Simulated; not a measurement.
# The cost of calculations on CH7N2O

CH7N2O (SMILES [NH3+]NCO) has 11 atoms, and is taken here with a charge of +1 and with spin multiplicity 1. A run at the CCSD(T)/def2-SVP level (91 basis functions) took 2.6 s, on 2 threads of an Intel Xeon 6975P-C (Granite Rapids). Every run below took under ten seconds.

Neighbour distances include: C–O 1.42 Å, N–N 1.47 Å, C–N 1.47 Å, O–H 0.98 Å. Single points, run with an electronic-structure code. Each run used 2 threads of an Intel Xeon 6975P-C (Granite Rapids).
- PBE0 (def2-TZVPD, 214 functions; also forces): 2.7 s; energy −226.59170 hartree, HOMO–LUMO gap 8.38 eV
- MP2 (def2-TZVPP, 222 functions; 4 frozen orbitals): 2.1 s; energy −226.36157 hartree, correlation energy −0.83973 hartree
- CCSD(T) (def2-SVP, 91 functions; 4 frozen orbitals): 2.6 s; energy −225.98749 hartree, correlation energy −0.73309 hartree

No ratio to PBE0/def2-TZVPD is drawn for MP2/def2-TZVPP or CCSD(T)/def2-SVP, since the runs differ in settings.

Another geometry was used too. Neighbour distances include: C–O 1.41 Å, N–N 1.44 Å, C–N 1.45 Å, O–H 0.96 Å. Single point, run with an electronic-structure code. Settings: def2-SVP (91 functions); no search from other starts. r²SCAN-D4 took 0.60 s on 2 threads of an Intel Xeon 6975P-C (Granite Rapids). Result: energy −226.45427 hartree.

The CCSD(T)/def2-SVP run was launched with `dft run input.yaml --threads 2 --pin off --max-ram 4350MiB --events-out events.jsonl --progress --plain --runs-dir runs`.

Each time is the wall time of a single run on a shared host, where other jobs can slow it. The program was a development build of December 2026, and later builds may differ in speed. Unless noted, its times include a search for a lower state from other starts. Results belong to these settings; their convergence is not shown here.
